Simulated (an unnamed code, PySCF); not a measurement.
# C4H12BNO at 4 levels of theory: results, times and hardware

C4H12BNO (SMILES CC(C)COBN) has 19 atoms, and is taken here as neutral and with spin multiplicity 1. A run at the CCSD(T)/def2-SVP level (158 basis functions) needed 85 s in the unnamed code, on 4 threads of an Arm Neoverse N1.

Neighbour distances include: C–O 1.41 Å, B–O 1.37 Å, C–C 1.53 Å, B–N 1.40 Å. Single points, run with the unnamed code. Hardware for each run: 4 threads of an Arm Neoverse N1.
- MP2 (def2-TZVPP, 385 functions; 7 frozen orbitals): 17 s; energy −313.92670 hartree, correlation energy −1.25230 hartree
- CCSD(T) (def2-SVP, 158 functions; 7 frozen orbitals): 85 s; energy −313.44649 hartree, correlation energy −1.12471 hartree

No ratio is drawn from the two times, since the runs differ in settings.

Another geometry was used too. Neighbour distances include: C–O 1.41 Å, B–O 1.35 Å, C–C 1.53 Å, B–N 1.40 Å. NMR calculation with field gradients, computed with PySCF 2.14.0 (with in-house routines). Settings: pcSseg-1 (179 functions); density fitting; PBE0. Result: mean C shielding 149.8 ppm, mean H shielding 29.67 ppm, HOMO–LUMO gap 9.04 eV.

Another geometry was used too. Neighbour distances include: C–O 1.40 Å, B–O 1.36 Å, C–C 1.53 to 1.54 Å, B–N 1.40 Å. Single point, computed with the unnamed code. Settings: def2-SVP (158 functions); no search from other starts. r²SCAN-D4 took 3.3 s on 4 threads of an Arm Neoverse N1. Result: energy −314.14668 hartree.

The CCSD(T)/def2-SVP run was launched with `dft run input.yaml --threads 4 --pin off --max-ram 7830MiB --events-out events.jsonl --progress --plain --runs-dir runs`.

Each time is the wall time of a single run on a host shared with other jobs, which makes it rough. The times of the unnamed code are those of a development build of December 2026. Unless noted, its times include a search for a lower state from other starts. Results belong to these settings; their convergence is not shown here.
